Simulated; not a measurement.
CClSi at 2 levels of theory: results, times and hardware

CClSi (SMILES [C-]#[Si]Cl) has 3 atoms, and is taken here with a charge of −1 and with spin multiplicity 1. A geometry optimisation at the ωB97M-V/def2-SVPD level (71 basis functions) finished in 1.8 min, on 1 thread of an Intel Xeon Platinum 8259CL (Cascade Lake). Every run below took under five minutes.

Neighbour distances at the start: Si–Cl 2.23 Å, Si–C 1.70 Å. Geometry optimisation, computed with an electronic-structure code. Settings: def2-SVPD (71 functions). ωB97M-V took 1.8 min on 1 thread of an Intel Xeon Platinum 8259CL (Cascade Lake). Result: energy −787.39805 hartree.

Neighbour distances at the start: Si–Cl 2.30 Å, Si–C 1.67 Å. Geometry optimisation, run with an electronic-structure code. Settings: def2-SVP (50 functions); unrestricted. PBE-D4 took 10 s on 1 thread of an Arm Neoverse V1. Result: energy −787.04894 hartree.

The ωB97M-V/def2-SVPD run was launched with:
    dft run input.yaml --threads 1 --pin off --max-ram 2560MiB --backend cpu --events-out ev --progress --plain --runs-dir out

Each time is the wall time of a single run on a shared host, where other jobs can slow it. The program was a development build of December 2026, and later builds may differ in speed. Unless noted, its times include a search for a lower state from other starts. The results hold for the settings shown, and need not be converged.
